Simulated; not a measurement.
# What PBE and HSE06 cost for Al16N15H

The system is a supercell of composition Al16N15H with a charge of +1 per cell. A run at the HSE06 level (32 atoms, 1×1×1 shifted k mesh) finished in 49 s, on one NVIDIA H100 GPU and 2 threads of an AMD EPYC 7R13 (Zen 3), building on an earlier run. Every run below took under a minute.

Cell: 32 atoms, edges of 6.260, 6.260 and 10.036 Å, angles of 90°, 90° and 120°, 10.65 Å³ per atom. Single points with forces, run with an electronic-structure code. Settings: a 1×1×1 shifted k mesh; spin-polarised; total moment held. Each run used one NVIDIA H100 GPU and 2 threads of an AMD EPYC 7R13 (Zen 3).

| Method | Basis | Gap (eV) | Largest force (eV/Å) | Net moment (μB) | Wall time | Notes |
| --- | --- | --- | --- | --- | --- | --- |
| PBE | PAW, 550 eV | 1.22 | 0.029 | 1.00 | 11 s |  |
| r²SCAN | PAW, 500 eV | 1.83 | 0.207 | 1.00 | 17 s |  |
| HSE06 | PAW, 420 eV | 2.22 | 0.242 | 1.00 | 49 s | started from an earlier run; also populations, field gradients and analysis of states |

No ratio to PBE is drawn for r²SCAN or HSE06, since the runs differ in settings. At one k point in this cell, the results of HSE06 may be off.

Times are wall-clock times, each measured once on a host shared with other jobs, which makes it rough. Other jobs may have used the GPU too. The program was a development build of December 2026, and later builds may differ in speed. With spin, its times can include a search for a lower state. Gaps lie between the cell's highest filled and lowest empty level on the k mesh. The 1×1×1 mesh is coarse, and a denser one would cost more. The results hold for the settings shown, and need not be converged.
